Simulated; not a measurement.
How long does CCSD(T) take for C2H2O3S?

C2H2O3S (SMILES C#CS(=O)(=O)O) has 8 atoms, and is taken here as neutral and with spin multiplicity 1. A run at the CCSD(T)/def2-TZVPP level (225 basis functions) needed 2.0 min, on 4 threads of an Arm Neoverse V1.

Neighbour distances include: S–O 1.41 to 1.58 Å, C–S 1.70 Å, C–C 1.20 Å, O–H 0.97 Å. Single points, run with an electronic-structure code. Each run used 4 threads of an Arm Neoverse V1.

Method        Basis                       Energy (hartree)  Correlation energy (hartree)  HOMO–LUMO gap (eV)  Dipole (D)  Wall time  Notes
LDA           def2-TZVPP (225 functions)  −697.67655        –                             5.59                –           1.1 s
BLYP-D4       def2-TZVPP (225 functions)  −701.28696        –                             5.62                –           1.8 s
B97M-V        def2-TZVPP (225 functions)  −701.15821        –                             6.26                –           7.0 s
r²SCAN-D4     def2-TZVPP (225 functions)  −701.15402        –                             6.13                3.86        4.0 s      also forces
CAM-B3LYP-D4  def2-TZVPP (225 functions)  −701.22593        –                             10.53               –           2.7 s
HSE06-D4      def2-TZVPP (225 functions)  −700.84002        –                             7.20                –           2.6 s
PBE0-D4       def2-TZVPP (225 functions)  −700.86117        –                             7.99                –           2.3 s
PBE-QIDH      def2-TZVPP (225 functions)  −700.72576        –                             –                   –           4.6 s      10 frozen orbitals
MP2           def2-QZVPP (415 functions)  −700.36660        −1.29040                      –                   –           15 s       10 frozen orbitals
RPA@PBE       def2-TZVPP (225 functions)  −700.77546        −1.81116                      –                   –           4.1 s      10 frozen orbitals
CCSD(T)       def2-TZVPP (225 functions)  −700.30062        −1.25204                      –                   –           2.0 min    10 frozen orbitals

At the same numerical settings on the same kind of machine, PBE-QIDH/def2-TZVPP took about 4.3 times as long as LDA/def2-TZVPP, RPA@PBE/def2-TZVPP about 3.9 times and CCSD(T)/def2-TZVPP about 110 times. No ratio to LDA/def2-TZVPP is drawn for r²SCAN-D4/def2-TZVPP or MP2/def2-QZVPP, since the runs differ in settings.

The CCSD(T)/def2-TZVPP run was launched with:
    dft run in.yaml --threads 4 --pin off --events-out ev --progress --plain --max-ram 10444MiB

Each time is the wall time of a single run on a host shared with other jobs, which makes it rough. The times of the program are those of a development build of December 2026. Unless noted, its times include a search for a lower state from other starts. Results belong to these settings; their convergence is not shown here.
